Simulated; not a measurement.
What PBE and CCSD(T) cost for NiS2

NiS2 has 3 atoms, and is taken here as neutral and with spin multiplicity 5, which need not be its ground state. A run at the CCSD(T)/def2-TZVPP level (148 basis functions) needed 20 s, on 4 threads of an Arm Neoverse V1, building on an earlier run. Every run below took under a minute.

Neighbour distances: Ni–S 2.33 Å, S–S 1.97 Å. Single points, run with an electronic-structure code. Settings: unrestricted; no search from other starts. Hardware for each run: 4 threads of an Arm Neoverse V1.

Method      Basis                       Energy (hartree)  Correlation energy (hartree)  Wall time  Notes
PBE-D4      def2-TZVP (119 functions)   −2304.15207       –                             3.6 s      started from an earlier run
B97M-V      def2-TZVP (119 functions)   −2304.19379       –                             17 s       started from an earlier run
r²SCAN-D4   def2-TZVP (119 functions)   −2304.66187       –                             10 s       started from an earlier run
HF          STO-3G (36 functions)       −2276.60799       –                             0.70 s
BHLYP-D4    def2-TZVP (119 functions)   −2304.66289       –                             4.9 s      started from an earlier run
HSE06-D4    def2-TZVP (119 functions)   −2304.18633       –                             4.2 s      started from an earlier run
r²SCAN0-D4  def2-TZVP (119 functions)   −2304.60008       –                             13 s       started from an earlier run
B2PLYP      def2-TZVP (119 functions)   −2304.22784       –                             5.0 s      15 frozen orbitals; started from an earlier run
MP2         def2-TZVP (119 functions)   −2302.79175       −0.83904                      2.7 s      15 frozen orbitals; started from an earlier run
RPA@PBE     def2-TZVP (119 functions)   −2303.14863       −1.34464                      3.1 s      15 frozen orbitals; started from an earlier run
CCSD(T)     def2-TZVPP (148 functions)  −2302.97795       −1.01970                      20 s       15 frozen orbitals; started from an earlier run

No ratio to PBE-D4/def2-TZVP is drawn for the higher levels, because of different settings or a start from an earlier run.

The CCSD(T)/def2-TZVPP run was launched with:
    dft run in.yaml --threads 4 --pin off --events-out ev --progress --plain --max-ram 3916MiB

Times are wall-clock times, each measured once on a shared host, where other jobs can slow it. The program was a development build of December 2026, and later builds may differ in speed. Results belong to these settings; their convergence is not shown here.
